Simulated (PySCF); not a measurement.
# SiPH6: results and run times by method

SiPH6 has 8 atoms, and is taken here as neutral and with spin multiplicity 2. A run at the CCSD(T)/ma-def2-TZVP level (118 basis functions) took 3.4 min in PySCF, on 1 thread of an Intel Xeon Platinum 8175M (Skylake). Every run below took under five minutes.

Neighbour distances: Si–P 2.32 Å, P–H 1.41 Å, Si–H 1.48 Å. Single points, computed with PySCF 2.14.0 (with in-house routines). Settings: ma-def2-TZVP (118 functions); unrestricted. Hardware for each run: 1 thread of an Intel Xeon Platinum 8175M (Skylake).

| Method | Energy (hartree) | Correlation energy (hartree) | Dipole (D) | Wall time | Notes |
| --- | --- | --- | --- | --- | --- |
| HF | −633.04423 | – | 1.24 | 1.6 s | density fitting |
| PBE0-D3(BJ) | −634.06959 | – | 0.29 | 9.3 s | density fitting |
| MP2 | −633.33023 | −0.28600 | – | 7.3 s | 10 frozen orbitals |
| CCSD(T) | −633.39672 | −0.35249 | – | 3.4 min | 10 frozen orbitals |

On like hardware and at like settings, CCSD(T) took about 28 times as long as MP2. MP2 gives 81 % of the correlation energy of CCSD(T). The T1 diagnostic reaches 0.062, so coupled cluster is less dependable here than usual.

Each time is the wall time of a single run on a host shared with other jobs, which makes it rough. Results belong to these settings; their convergence is not shown here.
